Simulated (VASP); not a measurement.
# Timings for TaPt2Ge3: PBE and r²SCAN

The system is a crystal of composition TaPt2Ge3. A run at the r²SCAN level (6 atoms, 8×8×6 k mesh) took 32 min in VASP, with 1 MPI rank on an Intel Xeon Platinum 8259CL (Cascade Lake).

Cell: 6 atoms, space group P-4m2, edges of 4.365, 4.365 and 5.971 Å, angles of 90°, 18.96 Å³ per atom. Single points with forces, stress and fields on a grid, computed with VASP 6.6.1. Settings: an 8×8×6 k mesh; no spin polarisation. Each one ran with 1 MPI rank on an Intel Xeon Platinum 8259CL (Cascade Lake).

| Method | Basis | Gap (eV) | Pressure (GPa) | Largest force (eV/Å) | Wall time |
| --- | --- | --- | --- | --- | --- |
| PBE | PAW (Ge_d, Pt, Ta_pv), 520 eV | none | 0.0 | 0.003 | 6.6 min |
| r²SCAN | PAW (Ge_d, Pt, Ta_pv), 550 eV | none | −3.7 | 0.094 | 32 min |

No cost ratio is given, since the runs differ in settings. The time of r²SCAN includes a first step with PBE, which took 9.5 min.

Each step of the r²SCAN run was launched with `mpirun -np 1 vasp_std > vasp.out`.

Each time is the wall time of a single run on a shared host, where other jobs can slow it. The results hold for the settings shown, and need not be converged.
